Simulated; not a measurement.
# What LDA and CCSD(T) cost for AlSiH2OBr

AlSiH2OBr (SMILES [Br][Al]1[O][SiH2]1) has 6 atoms, and is taken here as neutral and with spin multiplicity 1. A run at the CCSD(T)/def2-TZVPP level (191 basis functions) needed 81 s, on 2 threads of an Arm Neoverse V2.

Neighbour distances include: Al–Br 2.24 Å, Al–Si 2.27 Å, Si–O 1.68 Å, Al–O 1.74 Å. Single points, computed with an electronic-structure code. Each one ran with 2 threads of an Arm Neoverse V2.

| Method | Basis | Energy (hartree) | Correlation energy (hartree) | HOMO–LUMO gap (eV) | Dipole (D) | Wall time | Notes |
| --- | --- | --- | --- | --- | --- | --- | --- |
| LDA | def2-TZVPP (191 functions) | −3176.35082 | – | 2.75 | – | 1.4 s |  |
| BLYP-D4 | def2-TZVPP (191 functions) | −3182.68517 | – | 2.84 | – | 2.2 s |  |
| B97M-V | def2-TZVPP (191 functions) | −3182.03930 | – | 3.26 | – | 11 s |  |
| r²SCAN-D4 | def2-TZVPP (191 functions) | −3182.55663 | – | 3.31 | 1.12 | 6.0 s | also forces |
| HSE06-D4 | def2-TZVPP (191 functions) | −3182.03478 | – | 3.91 | – | 4.3 s |  |
| LC-ωPBE | def2-TZVPP (191 functions) | −3182.07298 | – | 9.20 | – | 3.2 s |  |
| PBE0-D4 | def2-TZVPP (191 functions) | −3182.04616 | – | 4.67 | – | 3.7 s |  |
| PBE-QIDH | def2-TZVPP (191 functions) | −3181.54900 | – | – | – | 7.0 s | 20 frozen orbitals |
| MP2 | def2-QZVPP (346 functions) | −3180.56505 | −1.04617 | – | – | 18 s | 20 frozen orbitals |
| RPA@PBE | def2-TZVPP (191 functions) | −3180.49482 | −1.10469 | – | – | 4.8 s | 20 frozen orbitals |
| CCSD(T) | def2-TZVPP (191 functions) | −3180.19571 | −0.74579 | – | – | 81 s | 20 frozen orbitals |

On like hardware and at like settings, PBE-QIDH/def2-TZVPP took about 5.0 times as long as LDA/def2-TZVPP, RPA@PBE/def2-TZVPP about 3.4 times and CCSD(T)/def2-TZVPP about 58 times. No ratio to LDA/def2-TZVPP is drawn for r²SCAN-D4/def2-TZVPP or MP2/def2-QZVPP, since the runs differ in settings.

The CCSD(T)/def2-TZVPP run was launched with `dft run in.yaml --threads 2 --pin off --events-out ev --progress --plain --max-ram 4352MiB`.

Times are wall-clock times, each measured once on a shared host, where other jobs can slow it. The program was a development build of December 2026, and later builds may differ in speed. Unless noted, its times include a search for a lower state from other starts. The results hold for the settings shown, and need not be converged.
